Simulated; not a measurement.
# Si2NH6Cl at 8 levels of theory: results, times and hardware

Si2NH6Cl has 10 atoms, and is taken here with a charge of +1 and with spin multiplicity 2. A run at the CCSD(T)/def2-SVP level (98 basis functions) needed 1.9 min, on 1 thread of an Arm Neoverse V2.

Neighbour distances: Si–Cl 2.07 Å, Si–N 1.71 to 1.73 Å, Si–H 1.48 to 1.49 Å, N–H 1.01 Å. Single points, run with an electronic-structure code. Settings: def2-SVP (98 functions); unrestricted. Each one ran with 1 thread of an Arm Neoverse V2.

| Method | Energy (hartree) | Correlation energy (hartree) | Wall time | Notes |
| --- | --- | --- | --- | --- |
| BLYP | −1096.86507 | – | 33 s |  |
| PBE | −1096.33727 | – | 35 s |  |
| r²SCAN | −1096.79066 | – | 52 s |  |
| HF | −1094.70181 | – | 8.1 s |  |
| B3LYP | −1096.95731 | – | 34 s |  |
| PBE0 | −1096.43434 | – | 34 s |  |
| MP2 | −1095.16180 | −0.45999 | 11 s | 16 frozen orbitals |
| CCSD(T) | −1095.24355 | −0.54174 | 1.9 min | 16 frozen orbitals |

No ratio to PBE is drawn for the higher levels, because of different settings or searches for a lower state. MP2 gives 85 % of the correlation energy of CCSD(T).

The CCSD(T) run was launched with `dft run input.yaml --threads 1 --pin off --max-ram 2610MiB --events-out events.jsonl --progress --plain --runs-dir runs`.

Times are wall-clock times, each measured once on a host shared with other jobs, which makes it rough. The times of the program are those of a development build of December 2026. Unless noted, its times include a search for a lower state from other starts. The results hold for the settings shown, and need not be converged.
